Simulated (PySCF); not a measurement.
# The cost of calculations on C6H10N2Si

C6H10N2Si (SMILES CCc1nnccc1[SiH3]) has 19 atoms, and is taken here as neutral and with spin multiplicity 1. An NMR calculation at the PBE0/pcSseg-1 level (210 basis functions) needed 59 s in PySCF, on 1 thread of an Arm Neoverse N1.

Neighbour distances include: Si–C 1.89 Å, N–N 1.31 Å, C–N 1.33 Å, C–C 1.39 to 1.53 Å. NMR calculations, computed with PySCF 2.14.0 (with in-house routines). Settings: pcSseg-1 (210 functions); density fitting. Each one ran with 1 thread of an Arm Neoverse N1.
- CAM-B3LYP: 77 s; mean C shielding 72.0 ppm, mean H shielding 27.34 ppm, HOMO–LUMO gap 7.58 eV
- PBE0 (continuum solvent, dichloromethane): 59 s; mean C shielding 74.7 ppm, mean H shielding 27.13 ppm, HOMO–LUMO gap 5.26 eV

No ratio is drawn from the two times, since the runs differ in settings.

Each time is the wall time of a single run on a shared host, where other jobs can slow it. Results belong to these settings; their convergence is not shown here.
